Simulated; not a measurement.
# What BLYP and CCSD(T) cost for BSiH2OBrF2

BSiH2OBrF2 (SMILES BO[Si](F)(F)Br) has 8 atoms, and is taken here as neutral and with spin multiplicity 1. A run at the CCSD(T)/def2-TZVPP level (242 basis functions) needed 4.6 min, on 4 threads of a virtual AMD Turin. Every run below took under five minutes.

Neighbour distances include: Si–Br 2.17 Å, Si–F 1.57 Å, Si–O 1.61 Å, B–O 1.36 Å. Single points, run with an electronic-structure code. Hardware for each run: 4 threads of a virtual AMD Turin.

| Method | Basis | Energy (hartree) | Correlation energy (hartree) | HOMO–LUMO gap (eV) | Dipole (D) | Wall time | Notes |
| --- | --- | --- | --- | --- | --- | --- | --- |
| BLYP-D4 | def2-TZVPP (242 functions) | −3165.02332 | – | 5.48 | – | 2.6 s |  |
| revPBE-D4 | def2-TZVPP (242 functions) | −3164.64481 | – | 5.49 | – | 2.6 s |  |
| B97M-V | def2-TZVPP (242 functions) | −3164.40651 | – | 6.12 | – | 8.5 s |  |
| r²SCAN-D4 | def2-TZVPP (242 functions) | −3164.85467 | – | 6.18 | 0.99 | 5.5 s | also forces |
| HSE06-D4 | def2-TZVPP (242 functions) | −3164.28720 | – | 7.14 | – | 5.5 s |  |
| PBE0-D4 | def2-TZVPP (242 functions) | −3164.30252 | – | 7.93 | – | 4.5 s |  |
| r²SCANh-D4 | def2-TZVPP (242 functions) | −3164.83755 | – | 7.08 | – | 6.5 s |  |
| PBE-QIDH | def2-TZVPP (242 functions) | −3163.87500 | – | – | – | 7.0 s | 18 frozen orbitals |
| MP2 | def2-QZVPP (447 functions) | −3163.06085 | −1.61093 | – | – | 26 s | 18 frozen orbitals |
| RPA@PBE | def2-TZVPP (242 functions) | −3163.14139 | −1.84433 | – | – | 5.5 s | 18 frozen orbitals |
| CCSD(T) | def2-TZVPP (242 functions) | −3162.64276 | −1.26708 | – | – | 4.6 min | 18 frozen orbitals |

On like hardware and at like settings, PBE-QIDH/def2-TZVPP took about 2.7 times as long as BLYP-D4/def2-TZVPP, RPA@PBE/def2-TZVPP about 2.1 times and CCSD(T)/def2-TZVPP about 110 times. No ratio to BLYP-D4/def2-TZVPP is drawn for r²SCAN-D4/def2-TZVPP or MP2/def2-QZVPP, since the runs differ in settings.

Each time is the wall time of a single run on a shared host, where other jobs can slow it. The program was a development build of December 2026, and later builds may differ in speed. Unless noted, its times include a search for a lower state from other starts. Results belong to these settings; their convergence is not shown here.
